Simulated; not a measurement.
# Timings for CH12AlClSi4: PBE, CCSD(T) and more

CH12AlClSi4 has 19 atoms, and is taken here as neutral and with spin multiplicity 1. A run at the CCSD(T)/def2-TZVPP level (451 basis functions) needed 24 s, on one NVIDIA H100 GPU and 4 threads of an AMD EPYC 7R13 (Zen 3). Every run below took under a minute.

Neighbour distances include: Al–Cl 2.11 Å, Si–Si 2.33 to 2.34 Å, Al–Si 2.43 Å, Al–C 1.94 Å. The geometry need not be a minimum. Single points, computed with an electronic-structure code. Hardware for each run: one NVIDIA H100 GPU and 4 threads of an AMD EPYC 7R13 (Zen 3).

| Method | Basis | Energy (hartree) | Correlation energy (hartree) | HOMO–LUMO gap (eV) | Wall time | Notes |
| --- | --- | --- | --- | --- | --- | --- |
| LDA | def2-TZVPP (451 functions) | −1898.44287 | – | – | 9.1 s |  |
| PBE-D4 | def2-TZVPP (451 functions) | −1905.10598 | – | – | 12 s |  |
| B97M-V | def2-TZVPP (451 functions) | −1905.62302 | – | – | 16 s |  |
| r²SCAN-D4 | def2-TZVPP (451 functions) | −1905.90216 | – | – | 13 s |  |
| B3LYP-D4 | def2-TZVPP (451 functions) | −1906.24976 | – | – | 10 s |  |
| PBE0-D4 | def2-TZVPP (451 functions) | −1905.29747 | – | 5.56 | 9.0 s |  |
| ωB97M-V | def2-TZVPP (451 functions) | −1905.90582 | – | – | 13 s |  |
| PBE-QIDH | def2-TZVPP (451 functions) | −1904.75955 | – | – | 12 s | 31 frozen orbitals |
| MP2 | def2-QZVPP (837 functions) | −1903.24767 | −1.02359 | – | 17 s | 31 frozen orbitals |
| RPA@PBE | def2-TZVPP (451 functions) | −1903.83989 | −1.77382 | – | 14 s | 31 frozen orbitals |
| CCSD(T) | def2-TZVPP (451 functions) | −1903.27603 | −1.10845 | – | 24 s | 31 frozen orbitals |

No ratio to PBE-D4/def2-TZVPP is drawn for the higher levels, because of different settings or a GPU on a shared host. A busy host probably lengthened several of these runs.

The CCSD(T)/def2-TZVPP run was launched with `dft run in.yaml --threads 4 --pin off --events-out ev --progress --plain --max-ram 66560MiB --backend cuda --devices 0, --max-vram 37GiB`.

Times are wall-clock times, each measured once on a host shared with other jobs, which makes it rough. Other jobs may have used the GPU too. The program was a development build of December 2026, and later builds may differ in speed. Unless noted, its times include a search for a lower state from other starts. Results belong to these settings; their convergence is not shown here.
